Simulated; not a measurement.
# C4H4Mg at 2 levels of theory: results, times and hardware

C4H4Mg (SMILES C=[C]1[Mg][C]1=C) has 9 atoms, and is taken here as neutral and with spin multiplicity 1. A run at the r²SCAN-D4/def2-SVP level (94 basis functions) took 7.3 s, on 1 thread of an Intel Xeon at 2.5 GHz (Skylake/Cascade Lake). Every run below took under ten seconds.

Neighbour distances: Mg–C 2.42 to 2.43 Å, C–C 1.27 to 1.33 Å, C–H 1.08 Å. Single points, run with an electronic-structure code. Each one ran with 1 thread of an Intel Xeon at 2.5 GHz (Skylake/Cascade Lake).
- r²SCAN-D4 (def2-SVP, 94 functions; no search from other starts): 7.3 s; energy −354.46442 hartree
- HF (STO-3G, 33 functions): 0.97 s; energy −348.77498 hartree

No cost ratio is given, since the runs differ in settings.

The r²SCAN-D4/def2-SVP run was launched with `dft run input.yaml --threads 1 --pin off --max-ram 2610MiB --events-out events.jsonl --progress --plain --runs-dir runs`.

Times are wall-clock times, each measured once on a host shared with other jobs, which makes it rough. The program was a development build of December 2026, and later builds may differ in speed. Unless noted, its times include a search for a lower state from other starts. Results belong to these settings; their convergence is not shown here.
